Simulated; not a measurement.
# How long does HSE06 take for CuSi47C48?

The system is a supercell of composition CuSi47C48. A run at the HSE06 level (96 atoms, 1×1×1 shifted k mesh) finished in 34 s, on one NVIDIA GB200 GPU and 8 threads of an Arm Neoverse V2. Every run below took under a minute.

Cell: 96 atoms, edges of 9.234, 10.663 and 10.076 Å, angles of 90°, 10.33 Å³ per atom. Single points with forces, populations and analysis of states, run with an electronic-structure code. Settings: a 1×1×1 shifted k mesh; spin-polarised; symmetry off. Each one ran with one NVIDIA GB200 GPU and 8 threads of an Arm Neoverse V2.

| Method | Basis | Gap (eV) | Largest force (eV/Å) | Net moment (μB) | Wall time |
| --- | --- | --- | --- | --- | --- |
| r²SCAN | PAW, 500 eV | 0.67 | 0.201 | 3.00 | 5.9 s |
| HSE06 | PAW, 420 eV | – | 0.293 | – | 34 s |

No cost ratio is given, since the runs differ in settings. At one k point in this cell, the results of HSE06 may be off.

The HSE06 run was launched with `dft run in.yaml --threads 8 --pin off --max-ram 118750MiB --runs-dir r --events-out ev --progress --plain --backend cuda --devices 0, --max-vram 170GiB`.

Times are wall-clock times, each measured once on a host shared with other jobs, which makes it rough. Other jobs may have used the GPU too. The times of the program are those of a development build of December 2026. With spin, its times can include a search for a lower state. Gaps lie between the cell's highest filled and lowest empty level on the k mesh. Results belong to these settings; their convergence is not shown here.
